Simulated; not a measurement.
# The cost of calculations on CH4B2S

CH4B2S (SMILES BBC=S) has 8 atoms, and is taken here as neutral and with spin multiplicity 1. A geometry optimisation at the PBE0-D4/def2-TZVP level (154 basis functions) finished in 61 s, on 2 threads of an Arm Neoverse V1. Every run below took under five minutes.

Neighbour distances at the start include: C–S 1.63 Å, B–C 1.54 Å, B–B 1.62 Å, C–H 1.09 Å. Geometry optimisations, computed with an electronic-structure code.
- revPBE-D4 (STO-3G, 28 functions): 24 s on 1 thread of an Intel Xeon Platinum 8259CL (Cascade Lake); energy −482.75062 hartree, dipole 2.62 D
- PBE0-D4 (def2-TZVP, 154 functions): 61 s on 2 threads of an Arm Neoverse V1; energy −488.10120 hartree, dipole 1.41 D

No ratio is drawn from the two times, since the runs differ in hardware and settings.

The PBE0-D4/def2-TZVP run was launched with `dft run in.yaml --threads 2 --pin off --events-out ev --progress --plain --max-ram 4352MiB`.

Times are wall-clock times, each measured once on a host shared with other jobs, which makes it rough. The program was a development build of December 2026, and later builds may differ in speed. Unless noted, its times include a search for a lower state from other starts. Results belong to these settings; their convergence is not shown here.
